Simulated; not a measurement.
# What MP2 and CCSD(T) cost for AlGeSiH4

AlGeSiH4 has 7 atoms, and is taken here as neutral and with spin multiplicity 2. A run at the CCSD(T)/def2-SVP level (88 basis functions) took 10 s, on 2 threads of an Arm Neoverse V2. Every run below took under a minute.

Neighbour distances include: Ge–Si 2.43 Å, Al–Ge 2.43 Å, Al–Si 2.46 Å, Ge–H 1.74 Å. Single points, run with an electronic-structure code. Settings: unrestricted. Hardware for each run: 2 threads of an Arm Neoverse V2.

| Method | Basis | Energy (hartree) | Correlation energy (hartree) | Wall time | Notes |
| --- | --- | --- | --- | --- | --- |
| MP2 | def2-TZVPP (188 functions) | −2608.94076 | −0.43923 | 8.4 s | 19 frozen orbitals |
| CCSD(T) | def2-SVP (88 functions) | −2608.47836 | −0.42971 | 10 s | 19 frozen orbitals |

No cost ratio is given, since the runs differ in settings.

The CCSD(T)/def2-SVP run was launched with `dft run input.yaml --threads 2 --pin off --max-ram 4350MiB --events-out events.jsonl --progress --plain --runs-dir runs`.

Each time is the wall time of a single run on a shared host, where other jobs can slow it. The program was a development build of December 2026, and later builds may differ in speed. Unless noted, its times include a search for a lower state from other starts. The results hold for the settings shown, and need not be converged.
